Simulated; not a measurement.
# GeSbNHCl at 4 levels of theory: results, times and hardware

GeSbNHCl (SMILES [Cl][Ge]1=[Sb][NH]1) has 5 atoms, and is taken here as neutral and with spin multiplicity 1. A run at the CCSD(T)/def2-SVP level (95 basis functions) finished in 41 s, on 1 thread of an AMD EPYC 7R43 (Zen 3). Every run below took under a minute.

Neighbour distances include: Ge–Sb 2.83 Å, Sb–N 1.98 Å, Ge–Cl 2.28 Å, Ge–N 1.97 Å. Single points, run with an electronic-structure code. Settings: core potential. Each one ran with 1 thread of an AMD EPYC 7R43 (Zen 3).

| Method | Basis | Energy (hartree) | Correlation energy (hartree) | HOMO–LUMO gap (eV) | Dipole (D) | Wall time | Notes |
| --- | --- | --- | --- | --- | --- | --- | --- |
| PBE0 | def2-TZVPD (202 functions) | −2832.41343 | – | 2.37 | 3.92 | 21 s | also forces |
| MP2 | def2-TZVPP (185 functions) | −2830.18484 | −0.97221 | – | – | 21 s | 19 frozen orbitals |
| CCSD(T) | def2-SVP (95 functions) | −2829.37818 | −0.66997 | – | – | 41 s | 19 frozen orbitals |

No ratio to PBE0/def2-TZVPD is drawn for MP2/def2-TZVPP or CCSD(T)/def2-SVP, since the runs differ in settings.

Another geometry was used too. Neighbour distances include: Ge–Sb 2.77 Å, Sb–N 1.94 Å, Ge–Cl 2.20 Å, Ge–N 1.90 Å. Single point, run with an electronic-structure code. Settings: def2-SVP (95 functions); no search from other starts; core potential. r²SCAN-D4 took 3.9 s on 1 thread of an AMD EPYC 7R43 (Zen 3). Result: energy −2832.41377 hartree, HOMO–LUMO gap 0.91 eV.

The CCSD(T)/def2-SVP run was launched with `dft run input.yaml --threads 1 --pin off --max-ram 2610MiB --events-out events.jsonl --progress --plain --runs-dir runs`.

Each time is the wall time of a single run on a host shared with other jobs, which makes it rough. The times of the program are those of a development build of December 2026. Unless noted, its times include a search for a lower state from other starts. Results belong to these settings; their convergence is not shown here.
